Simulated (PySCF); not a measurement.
# C5H9: results and run times by method

C5H9 (SMILES [CH2]C=C(C)C) has 14 atoms, and is taken here as neutral and with spin multiplicity 2. A run at the PBE0-D3(BJ)/def2-TZVP level (209 basis functions) needed 29 s in PySCF, on 1 thread of an Arm Neoverse N1.

Neighbour distances: C–C 1.38 to 1.49 Å, C–H 1.09 to 1.11 Å. Single points, computed with PySCF 2.14.0 (with in-house routines). Settings: def2-TZVP (209 functions); unrestricted; density fitting. Each run used 1 thread of an Arm Neoverse N1.
- LDA: 29 s; energy −194.10500 hartree, dipole 0.91 D
- OPBE: 43 s; energy −195.87883 hartree, dipole 0.77 D
- PBE0-D3(BJ): 29 s; energy −195.72759 hartree, dipole 0.72 D

On like hardware and at like settings, PBE0-D3(BJ) took about as long as LDA.

Times are wall-clock times, each measured once on a host shared with other jobs, which makes it rough. Results belong to these settings; their convergence is not shown here.
